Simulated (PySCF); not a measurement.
# C3H8P2Si at 3 levels of theory: results, times and hardware

C3H8P2Si (SMILES CC#C[SiH](P)P) has 14 atoms, and is taken here as neutral and with spin multiplicity 1. An NMR calculation at the B3LYP/pcSseg-1 level (163 basis functions) took 15 s in PySCF, on 1 thread of an Arm Neoverse V1.

Neighbour distances include: Si–P 2.26 Å, Si–C 1.85 Å, C–C 1.21 to 1.44 Å, P–H 1.38 Å. NMR calculations, run with PySCF 2.14.0 (with in-house routines). Settings: density fitting. Each one ran with 1 thread of an Arm Neoverse V1.
- PW91 (3-21G, 82 functions; continuum solvent, chloroform): 5.9 s; mean C shielding 145.3 ppm, mean H shielding 30.89 ppm, HOMO–LUMO gap 5.31 eV
- B3LYP (pcSseg-1, 163 functions): 15 s; mean C shielding 113.1 ppm, mean H shielding 29.78 ppm, HOMO–LUMO gap 6.70 eV
- PBE0 (pcSseg-1, 163 functions; also field gradients): 18 s; mean C shielding 117.2 ppm, mean H shielding 29.61 ppm, HOMO–LUMO gap 7.08 eV

No ratio to PW91/3-21G is drawn for B3LYP/pcSseg-1 or PBE0/pcSseg-1, since the runs differ in settings.

Each time is the wall time of a single run on a shared host, where other jobs can slow it. Results belong to these settings; their convergence is not shown here.
